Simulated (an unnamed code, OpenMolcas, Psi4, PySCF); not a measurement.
# The cost of calculations on C2F3

C2F3 has 5 atoms, and is taken here with a charge of +1 and with spin multiplicity 1. A run at the CCSD(T)/aug-cc-pVDZ level (115 basis functions) needed 3.0 min in the unnamed code, on 1 thread of an Arm Neoverse N1.

Neighbour distances: C–F 1.30 to 1.32 Å, C–C 1.31 Å. Single points, run with the unnamed code. Settings: aug-cc-pVDZ (115 functions). Hardware for each run: 1 thread of an Arm Neoverse N1.

| Method | Energy (hartree) | Correlation energy (hartree) | HOMO–LUMO gap (eV) | Wall time | Notes |
| --- | --- | --- | --- | --- | --- |
| PBE | −374.86207 | – | – | 26 s |  |
| revPBE | −375.11739 | – | – | 26 s |  |
| r²SCAN | −375.04955 | – | – | 53 s |  |
| HF | −373.52533 | – | 10.10 | 15 s |  |
| B3LYP | −375.20878 | – | 1.38 | 55 s |  |
| BHLYP | −375.04277 | – | 4.57 | 47 s |  |
| PBE0 | −374.83954 | – | 1.84 | 46 s |  |
| PBE-QIDH | −374.71034 | – | – | 47 s | 5 frozen orbitals |
| MP2 | −374.36686 | −0.84153 | – | 22 s | 5 frozen orbitals |
| RPA@PBE0 | −374.64205 | −1.15612 | – | 89 s | 5 frozen orbitals |
| CCSD(T) | −374.41615 | −0.89081 | – | 3.0 min | 5 frozen orbitals |

No ratio to PBE is drawn for the higher levels, because of different settings or searches for a lower state. MP2 gives 94 % of the correlation energy of CCSD(T).

The geometry is the same as above. Single points, run with Psi4 1.11. Settings: aug-cc-pVDZ (115 functions).

| Method | Energy (hartree) | Correlation energy (hartree) | HOMO–LUMO gap (eV) | Notes |
| --- | --- | --- | --- | --- |
| HF | −373.52533 | – | 10.10 | also forces |
| CAM-B3LYP | −375.09863 | – | 4.55 | also forces |
| B2PLYP | −374.93721 | – | – | 5 frozen orbitals; density fitting for correlation |
| MP2 | −374.36686 | −0.84153 | – | 5 frozen orbitals |
| MP3 | −374.36664 | −0.84131 | – | 5 frozen orbitals |
| CCSD | −374.38449 | −0.85916 | – | 5 frozen orbitals |

MP2 gives 98 % of the correlation energy of CCSD.

The geometry is the same as above. Single points, computed with OpenMolcas 26.06. Settings: aug-cc-pVDZ (115 functions). Each run used 1 thread of an Arm Neoverse V2.

| Method | Energy (hartree) | Correlation energy (hartree) | HOMO–LUMO gap (eV) | Notes |
| --- | --- | --- | --- | --- |
| PBE | −374.86156 | – | 0.80 |  |
| r²SCAN | −375.04909 | – | 0.31 |  |
| HF | −373.52533 | – | 10.10 |  |
| PBE0 | −374.83951 | – | 1.82 |  |
| B2PLYP | −374.93718 | – | – | 5 frozen orbitals |
| MP2 | −374.36686 | −0.84153 | – | 5 frozen orbitals |
| CCSD(T) | −374.41615 | −0.89081 | – | 5 frozen orbitals; Cholesky decomposition |

The geometry is the same as above. Single points, computed with PySCF 2.14.0. Settings: aug-cc-pVDZ (115 functions).

| Method | Energy (hartree) | Correlation energy (hartree) | HOMO–LUMO gap (eV) | Notes |
| --- | --- | --- | --- | --- |
| B3LYP | −375.20856 | – | 1.32 |  |
| B2PLYP | −374.93718 | – | – | 5 frozen orbitals |
| CCSD(T) | −374.41615 | −0.89081 | – | 5 frozen orbitals |

No ratio to B3LYP is drawn for B2PLYP or CCSD(T), because of different hardware or possibly different loads on the hosts. A busy host probably lengthened the run of CCSD(T).

The CCSD(T) (unnamed code) run was launched with `dft run run.yaml --threads 1 --pin off --max-ram 3480MiB --events-out events.jsonl --progress --plain --runs-dir runs`.

Times are wall-clock times, each measured once on a host shared with other jobs, which makes it rough. The times of the unnamed code are those of a development build of December 2026. Unless noted, its times include a search for a lower state from other starts. Results belong to these settings; their convergence is not shown here.
